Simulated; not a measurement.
# How long does CCSD(T) take for C3H10AlNO?

C3H10AlNO (SMILES C[O][Al]([CH3])[CH2]N) has 16 atoms, and is taken here as neutral and with spin multiplicity 1. A run at the CCSD(T)/def2-SVP level (138 basis functions) finished in 26 s, on 2 threads of an Intel Xeon Platinum 8375C (Ice Lake). Every run below took under a minute.

Neighbour distances include: Al–O 1.71 Å, Al–C 1.97 to 1.98 Å, C–O 1.39 Å, C–N 1.48 Å. Single points, computed with an electronic-structure code. Hardware for each run: 2 threads of an Intel Xeon Platinum 8375C (Ice Lake).

| Method | Basis | Energy (hartree) | Correlation energy (hartree) | Wall time | Notes |
| --- | --- | --- | --- | --- | --- |
| MP2 | def2-TZVPP (337 functions) | −491.86085 | −1.06055 | 13 s | 10 frozen orbitals |
| CCSD(T) | def2-SVP (138 functions) | −491.36630 | −0.94076 | 26 s | 10 frozen orbitals |

No cost ratio is given, since the runs differ in settings.

Another geometry was used too. Neighbour distances include: Al–O 1.65 Å, Al–C 2.00 to 2.04 Å, C–O 1.40 Å, C–N 1.47 Å. Single point, run with an electronic-structure code. Settings: def2-SVP (138 functions); no search from other starts. r²SCAN-D4 took 2.2 s on 2 threads of an Intel Xeon Platinum 8375C (Ice Lake). Result: energy −492.33386 hartree, HOMO–LUMO gap 3.90 eV.

The CCSD(T)/def2-SVP run was launched with `dft run input.yaml --threads 2 --pin off --max-ram 5220MiB --events-out events.jsonl --progress --plain --runs-dir runs`.

Each time is the wall time of a single run on a host shared with other jobs, which makes it rough. The times of the program are those of a development build of December 2026. Unless noted, its times include a search for a lower state from other starts. Results belong to these settings; their convergence is not shown here.
